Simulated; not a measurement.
# Timings for B2HO: PBE, CCSD(T) and more

B2HO has 4 atoms, and is taken here as neutral and with spin multiplicity 2. A run at the CCSD(T)/def2-TZVPP level (107 basis functions) needed 4.6 s, on 2 threads of an Arm Neoverse V2.

Neighbour distances: B–O 1.36 to 1.39 Å, B–B 1.60 Å, B–H 1.18 Å. Single points, run with an electronic-structure code. Settings: def2-TZVPP (107 functions); unrestricted. Each run used 2 threads of an Arm Neoverse V2.

| Method | Energy (hartree) | Correlation energy (hartree) | Wall time | Notes |
| --- | --- | --- | --- | --- |
| PBE-D4 | −125.34097 | – | 1.0 s |  |
| r²SCAN-D4 | −125.43223 | – | 2.1 s |  |
| B3LYP-D4 | −125.51197 | – | 1.1 s |  |
| PBE0-D4 | −125.34875 | – | 1.2 s |  |
| ωB97M-V | −125.45825 | – | 3.6 s |  |
| CCSD(T) | −125.23184 | −0.42302 | 4.6 s | 3 frozen orbitals |

No ratio to PBE-D4 is drawn for the higher levels, because of different settings or searches for a lower state.

The CCSD(T) run was launched with `dft run in.yaml --threads 2 --pin off --events-out ev --progress --plain --max-ram 4352MiB`.

Each time is the wall time of a single run on a host shared with other jobs, which makes it rough. The times of the program are those of a development build of December 2026. Unless noted, its times include a search for a lower state from other starts. Results belong to these settings; their convergence is not shown here.
